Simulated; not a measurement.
# The cost of calculations on SiN2H5I

SiN2H5I (SMILES N[SiH](N)I) has 9 atoms, and is taken here as neutral and with spin multiplicity 3, which need not be its ground state. A run at the PBE0/def2-TZVPD level (221 basis functions) finished in 46 s, on 2 threads of an Arm Neoverse V2.

Neighbour distances: Si–I 2.51 Å, Si–N 1.71 Å, Si–H 1.49 Å, N–H 1.01 to 1.02 Å. Single point, run with an electronic-structure code. Settings: def2-TZVPD (221 functions); unrestricted; core potential. PBE0 took 46 s on 2 threads of an Arm Neoverse V2. Result: energy −699.44652 hartree.

Another geometry was used too. Neighbour distances: Si–I 2.49 Å, Si–N 1.71 Å, Si–H 1.45 Å, N–H 1.01 Å. Single point, computed with an electronic-structure code. Settings: def2-SVP (97 functions); unrestricted; no search from other starts; core potential. r²SCAN-D4 took 6.0 s on 2 threads of an Arm Neoverse V2. Result: energy −699.44554 hartree.

The PBE0/def2-TZVPD run was launched with `dft run input.yaml --threads 2 --pin off --max-ram 4350MiB --events-out events.jsonl --progress --plain --runs-dir runs`.

Each time is the wall time of a single run on a host shared with other jobs, which makes it rough. The program was a development build of December 2026, and later builds may differ in speed. Unless noted, its times include a search for a lower state from other starts. The results hold for the settings shown, and need not be converged.
